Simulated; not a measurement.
# Hg3S3 at 3 levels of theory: results, times and hardware

Hg3S3 has 6 atoms, and is taken here as neutral and with spin multiplicity 1. A run at the PBE-QIDH/def2-TZVP level (240 basis functions) needed 22 s, on 4 threads of an Arm Neoverse N1, building on an earlier run.

Neighbour distances: Hg–Hg 2.77 to 3.17 Å, Hg–S 2.40 to 2.90 Å, S–S 1.99 Å. Single points, run with an electronic-structure code. Settings: def2-TZVP (240 functions); no search from other starts; core potential. Hardware for each run: 4 threads of an Arm Neoverse N1.
- PBE-D4 (started from an earlier run): 8.5 s; energy −1654.77327 hartree
- PBE0-D4: 17 s; energy −1654.72873 hartree, HOMO–LUMO gap 1.06 eV
- PBE-QIDH (15 frozen orbitals; started from an earlier run): 22 s; energy −1653.89650 hartree

No ratio to PBE-D4 is drawn for PBE0-D4 or PBE-QIDH, because of different settings or a start from an earlier run.

The PBE-QIDH run was launched with `dft run in.yaml --threads 4 --pin off --events-out ev --progress --plain --max-ram 4787MiB`.

Each time is the wall time of a single run on a host shared with other jobs, which makes it rough. The times of the program are those of a development build of December 2026. Results belong to these settings; their convergence is not shown here.
